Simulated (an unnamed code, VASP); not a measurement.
# How long does r²SCAN take for Tl2SnCl6?

The system is a periodic cell of composition Tl2SnCl6. A relaxation of cell and atoms at the r²SCAN+rVV10 level (9 atoms, 6×6×6 k mesh) took 1.9 h in VASP, with 1 MPI rank on an Intel Xeon (Emerald Rapids).

Starting cell: 9 atoms, edges of 6.984 Å, angles of 119.9°, 119.9° and 90.1°, 26.80 Å³ per atom. Relaxation of cell and atoms, run with VASP 6.6.1. Settings: plane waves to 550 eV with PAW (Cl, Sn_d, Tl_d); a 6×6×6 k mesh; no spin polarisation. r²SCAN+rVV10 took 1.9 h with 1 MPI rank on an Intel Xeon (Emerald Rapids). Result: relaxed volume 26.71 Å³/atom, gap 2.84 eV.

The time of r²SCAN+rVV10 includes a first relaxation with PBE, which took 30 min.

Starting cell: 9 atoms, space group I4/mmm, edges of 7.064 Å, angles of 119.4°, 119.4° and 91°, 27.93 Å³ per atom. Relaxation of cell and atoms, computed with the unnamed code. Settings: plane waves to 420 eV with PAW; a 4×4×4 k mesh; no spin polarisation; PBEsol. Result: relaxed volume 26.80 Å³/atom, gap 2.28 eV.

Each step of the r²SCAN+rVV10 run was launched with `mpirun -np 1 vasp_std > vasp.out`.

Times are wall-clock times, each measured once on a shared host, where other jobs can slow it. Gaps are read on the k mesh, which can miss the band edges. The results hold for the settings shown, and need not be converged.
